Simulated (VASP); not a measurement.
# LiSi: results and run times by method

The system is a crystal of composition LiSi. A run at the r²SCAN level (4 atoms, 12×12×12 k mesh) finished in 22 min in VASP, with 1 MPI rank on an Intel Xeon (Emerald Rapids).

Cell: 4 atoms, space group Cmcm, edges of 5.068, 5.068 and 3.703 Å, angles of 90°, 90° and 133.4°, 17.26 Å³ per atom. Single points with forces and stress, computed with VASP 6.6.1. Settings: a 12×12×12 k mesh; no spin polarisation.
- PBE (plane waves to 750 eV with PAW (Li_sv, Si)): 5.7 min with 1 MPI rank on an Intel Xeon; no gap, pressure −0.1 GPa, largest force 0.009 eV/Å
- r²SCAN (plane waves to 830 eV with PAW (Li_sv, Si); also fields on a grid): 22 min with 1 MPI rank on an Intel Xeon (Emerald Rapids); no gap, pressure −0.3 GPa, largest force 0.262 eV/Å

No cost ratio is given, since the runs differ in hardware and settings. The time of r²SCAN includes a first step with PBE, which took 4.0 min.

Each step of the r²SCAN run was launched with `mpirun -np 1 vasp_std > vasp.out`.

Each time is the wall time of a single run on a host shared with other jobs, which makes it rough. The results hold for the settings shown, and need not be converged.
